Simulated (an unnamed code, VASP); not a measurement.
# The cost of calculations on Rb2ZnBr4

The system is a crystal of composition Rb2ZnBr4. A relaxation of cell and atoms at the r²SCAN+rVV10 level (7 atoms, 4×4×4 k mesh) finished in 3.5 min in the unnamed code, on 4 threads of an Arm Neoverse V1.

Starting cell: 7 atoms, space group P-42m, edges of 8.158, 8.158 and 6.108 Å, angles of 90°, 58.07 Å³ per atom. Relaxation of cell and atoms, run with the unnamed code. Settings: plane waves to 500 eV with PAW; a 4×4×4 k mesh; no spin polarisation. r²SCAN+rVV10 took 3.5 min on 4 threads of an Arm Neoverse V1. Result: relaxed volume 48.38 Å³/atom, gap 3.94 eV.

The cell is the same as at the start above. Single point with forces and stress, run with VASP 6.6.1. Settings: plane waves to 500 eV with PAW (Br, Rb_sv, Zn); a 4×4×4 k mesh; no spin polarisation; PBEsol with 1 MPI rank on an AMD EPYC (Zen 5). Result: gap 3.87 eV, pressure 0.0 GPa, largest force 0.022 eV/Å.

The r²SCAN+rVV10 run was launched with `dft run input.yaml --threads 4 --pin off --max-ram 4608MiB --backend cpu --events-out ev --progress --plain --runs-dir out`.

Times are wall-clock times, each measured once on a shared host, where other jobs can slow it. The unnamed code was a development build of December 2026, and later builds may differ in speed. Gaps are read on the k mesh, which can miss the band edges. Results belong to these settings; their convergence is not shown here.
